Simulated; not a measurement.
# Timings for Zr7AsO15: PBE, HSE06 and more

The system is a supercell of composition Zr7AsO15. A run at the HSE06 level (23 atoms, 1×1×1 shifted k mesh) needed 35 s, on 8 threads of an Arm Neoverse V1, building on an earlier run. Every run below took under a minute.

Cell: 23 atoms, edges of 7.358 Å, angles of 121°, 121° and 88.2°, 12.05 Å³ per atom. Single points with forces, run with an electronic-structure code. Settings: a 1×1×1 shifted k mesh; spin-polarised; total moment held. Each run used 8 threads of an Arm Neoverse V1.

| Method | Basis | Gap (eV) | Largest force (eV/Å) | Net moment (μB) | Wall time | Notes |
| --- | --- | --- | --- | --- | --- | --- |
| PBE | PAW (an earlier set), 550 eV | 0.67 | 0.024 | 1.00 | 4.5 s |  |
| r²SCAN | PAW (an earlier set), 500 eV | 1.00 | 0.582 | 1.00 | 9.4 s |  |
| HSE06 | PAW (an earlier set), 420 eV | 1.59 | 0.745 | 1.00 | 35 s | started from an earlier run; also populations, field gradients and analysis of states |

No ratio to PBE is drawn for r²SCAN or HSE06, since the runs differ in settings. At one k point in this cell, the results of HSE06 may be off.

The HSE06 run was launched with `dft run input.yaml --threads 8 --pin off --max-ram 18841MiB --backend cpu --events-out ev --progress --plain --runs-dir out`.

Each time is the wall time of a single run on a shared host, where other jobs can slow it. The program was a development build of December 2026, and later builds may differ in speed. With spin, its times can include a search for a lower state. Gaps lie between the cell's highest filled and lowest empty level on the k mesh. The 1×1×1 mesh is coarse, and a denser one would cost more. Results belong to these settings; their convergence is not shown here.
